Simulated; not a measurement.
# Timings for C7H6N2: r²SCAN, CCSD(T) and more

C7H6N2 (SMILES C#Cc1[nH]cnc1C=C) has 15 atoms, and is taken here as neutral and with spin multiplicity 1. A run at the CCSD(T)/def2-SVP level (156 basis functions) needed 2.6 min, on 2 threads of an Intel Xeon at 2.5 GHz (Skylake/Cascade Lake). Every run below took under five minutes.

Neighbour distances: C–N 1.32 to 1.39 Å, C–C 1.23 to 1.45 Å, N–H 1.02 Å, C–H 1.08 to 1.10 Å. Single points, computed with an electronic-structure code. Hardware for each run: 2 threads of an Intel Xeon at 2.5 GHz (Skylake/Cascade Lake).

| Method | Basis | Energy (hartree) | Correlation energy (hartree) | Wall time | Notes |
| --- | --- | --- | --- | --- | --- |
| MP2 | def2-TZVPP (363 functions) | −379.00343 | −1.49225 | 64 s | 9 frozen orbitals |
| CCSD(T) | def2-SVP (156 functions) | −378.42103 | −1.32828 | 2.6 min | 9 frozen orbitals |

No cost ratio is given, since the runs differ in settings.

Another geometry was used too. Neighbour distances: C–N 1.30 to 1.37 Å, C–C 1.20 to 1.44 Å, N–H 1.01 Å, C–H 1.05 to 1.08 Å. Single point, computed with an electronic-structure code. Settings: def2-SVP (156 functions); no search from other starts. r²SCAN-D4 took 7.2 s on 2 threads of an Intel Xeon at 2.5 GHz (Skylake/Cascade Lake). Result: energy −379.27394 hartree, HOMO–LUMO gap 3.58 eV.

The CCSD(T)/def2-SVP run was launched with `dft run input.yaml --threads 2 --pin off --max-ram 5220MiB --events-out events.jsonl --progress --plain --runs-dir runs`.

Each time is the wall time of a single run on a host shared with other jobs, which makes it rough. The program was a development build of December 2026, and later builds may differ in speed. Unless noted, its times include a search for a lower state from other starts. The results hold for the settings shown, and need not be converged.
